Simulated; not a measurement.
# How long does CCSDT(Q) take for Ga2PH?

Ga2PH has 4 atoms, and is taken here as neutral and with spin multiplicity 3, which need not be its ground state. A run at the CCSDT(Q)/cc-pVDZ level (77 basis functions) needed 2.2 min, on 1 thread of an Arm Neoverse V1.

Neighbour distances: Ga–Ga 2.62 Å, Ga–P 2.29 Å, Ga–H 1.82 Å. Single points, computed with an electronic-structure code. Hardware for each run: 1 thread of an Arm Neoverse V1.

| Method | Basis | Energy (hartree) | Correlation energy (hartree) | Wall time | Notes |
| --- | --- | --- | --- | --- | --- |
| PBE | cc-pVDZ (77 functions) | −4190.82664 | – | 14 s | unrestricted |
| B97M-V | cc-pVDZ (77 functions) | −4190.73137 | – | 50 s | unrestricted |
| r²SCAN | cc-pVDZ (77 functions) | −4191.51270 | – | 39 s | unrestricted |
| HF | cc-pVDZ (77 functions) | −4187.72069 | – | 11 s | unrestricted |
| B3LYP | cc-pVDZ (77 functions) | −4191.67625 | – | 7.5 s | unrestricted |
| PBE0 | cc-pVDZ (77 functions) | −4190.92965 | – | 7.5 s | unrestricted |
| ωB97M-V | cc-pVDZ (77 functions) | −4191.33050 | – | 31 s | unrestricted |
| B2PLYP | cc-pVDZ (77 functions) | −4190.59225 | – | 12 s | 33 frozen orbitals; unrestricted |
| MP2 | STO-3G (46 functions) | −4139.58248 | −0.10107 | 51 s | 33 frozen orbitals; restricted open-shell; density fitting |
| RPA@PBE | cc-pVDZ (77 functions) | −4188.06415 | −0.39581 | 25 s | 33 frozen orbitals; unrestricted |
| SC-NEVPT2(10,10) | cc-pVDZ (77 functions) | −4187.93066 | – | 76 s | frozen core; restricted open-shell |
| CCSD(T) | cc-pVDZ (77 functions) | −4187.97499 | −0.25429 | 55 s | 33 frozen orbitals; unrestricted |
| CCSDT(Q) | cc-pVDZ (77 functions) | −4187.97789 | −0.25719 | 2.2 min | 33 frozen orbitals; unrestricted |

No ratio to PBE/cc-pVDZ is drawn for the higher levels, because of different settings or searches for a lower state. CCSDT(Q)/cc-pVDZ lies 2.90 millihartree below CCSD(T)/cc-pVDZ.

The CCSDT(Q)/cc-pVDZ run was launched with `dft run in.yaml --threads 1 --pin off --events-out ev --progress --plain --max-ram 2393MiB`.

Each time is the wall time of a single run on a shared host, where other jobs can slow it. The program was a development build of December 2026, and later builds may differ in speed. Unless noted, its times include a search for a lower state from other starts. Results belong to these settings; their convergence is not shown here.
